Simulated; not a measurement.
What PBE and r²SCAN cost for Zr7SnO16

The system is a periodic cell of composition Zr7SnO16. A relaxation of cell and atoms at the r²SCAN level (24 atoms, 4×6×6 k mesh) finished in 67 s, on 8 threads of an Intel Xeon Platinum 8488C (Sapphire Rapids). Every run below took under five minutes.

Starting cell: 24 atoms, space group P4/mmm, edges of 10.125, 5.062 and 5.062 Å, angles of 90°, 10.81 Å³ per atom. Relaxations of cell and atoms, run with an electronic-structure code. Settings: no spin polarisation.

Method  Basis                         k mesh  Relaxed volume (Å³/atom)  Gap (eV)  Wall time  Hardware                                                Notes
PBE     PAW (an earlier set), 420 eV  2×4×4   11.19                     1.25      12 s       8 threads, Intel Xeon 6975P-C (Granite Rapids)
PBEsol  PAW (an earlier set), 420 eV  4×6×6   10.85                     1.26      53 s       8 threads, Intel Xeon 6975P-C (Granite Rapids)          also fields on a grid
r²SCAN  PAW (an earlier set), 500 eV  4×6×6   10.98                     1.89      67 s       8 threads, Intel Xeon Platinum 8488C (Sapphire Rapids)

No ratio to PBE is drawn for r²SCAN, since the runs differ in hardware and settings.

The r²SCAN run was launched with:
    dft run input.yaml --threads 8 --pin off --max-ram 24576MiB --backend cpu --events-out ev --progress --plain --runs-dir out

Times are wall-clock times, each measured once on a host shared with other jobs, which makes it rough. The program was a development build of December 2026, and later builds may differ in speed. Gaps are read on the k mesh, which can miss the band edges. The results hold for the settings shown, and need not be converged.
